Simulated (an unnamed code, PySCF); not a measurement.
CH7PSi: results and run times by method

CH7PSi (SMILES C[SiH2]P) has 10 atoms, and is taken here as neutral and with spin multiplicity 1. A run at the CCSD(T)/def2-TZVPP level (213 basis functions) needed 57 s in the unnamed code, on 2 threads of an Arm Neoverse V1.

Neighbour distances include: Si–P 2.26 Å, Si–C 1.87 Å, P–H 1.42 Å, Si–H 1.49 Å. Single points, run with the unnamed code. Each one ran with 2 threads of an Arm Neoverse V1.

Method        Basis                       Energy (hartree)  Correlation energy (hartree)  HOMO–LUMO gap (eV)  Dipole (D)  Wall time  Notes
BLYP-D4       def2-TZVPP (213 functions)  −673.17894        –                             5.75                –           2.5 s
revPBE-D4     def2-TZVPP (213 functions)  −673.08886        –                             5.83                –           2.3 s
B97M-V        def2-TZVPP (213 functions)  −673.04783        –                             6.27                –           13 s
r²SCAN-D4     def2-TZVPP (213 functions)  −673.12621        –                             6.36                1.00        6.0 s      also forces
CAM-B3LYP-D4  def2-TZVPP (213 functions)  −673.19683        –                             9.98                –           3.8 s
HSE06-D4      def2-TZVPP (213 functions)  −672.88886        –                             6.97                –           3.7 s
PBE0-D4       def2-TZVPP (213 functions)  −672.90614        –                             7.74                –           3.4 s
PBE-QIDH      def2-TZVPP (213 functions)  −672.72363        –                             –                   –           6.0 s      11 frozen orbitals
MP2           def2-QZVPP (407 functions)  −672.18419        −0.50209                      –                   –           21 s       11 frozen orbitals
RPA@PBE       def2-TZVPP (213 functions)  −672.49001        −0.86978                      –                   –           5.5 s      11 frozen orbitals
CCSD(T)       def2-TZVPP (213 functions)  −672.20595        −0.54475                      –                   –           57 s       11 frozen orbitals

At the same numerical settings on the same kind of machine, PBE-QIDH/def2-TZVPP took about 2.4 times as long as BLYP-D4/def2-TZVPP, RPA@PBE/def2-TZVPP about 2.2 times and CCSD(T)/def2-TZVPP about 23 times. No ratio to BLYP-D4/def2-TZVPP is drawn for r²SCAN-D4/def2-TZVPP or MP2/def2-QZVPP, since the runs differ in settings.

Another geometry was used too. Neighbour distances include: Si–P 2.27 Å, Si–C 1.88 Å, P–H 1.43 Å, Si–H 1.50 Å. NMR calculations, computed with PySCF 2.14.0 (with in-house routines). Settings: pcSseg-2 (220 functions); density fitting. Each run used 1 thread of an Arm Neoverse V1.

Method  Mean C shielding (ppm)  Mean H shielding (ppm)  HOMO–LUMO gap (eV)
PBE     185.2                   29.22                   5.64
B3LYP   184.6                   29.51                   7.06

The CCSD(T)/def2-TZVPP run was launched with:
    dft run in.yaml --threads 2 --pin off --events-out ev --progress --plain --max-ram 4352MiB

Times are wall-clock times, each measured once on a host shared with other jobs, which makes it rough. The times of the unnamed code are those of a development build of December 2026. Unless noted, its times include a search for a lower state from other starts. Results belong to these settings; their convergence is not shown here.
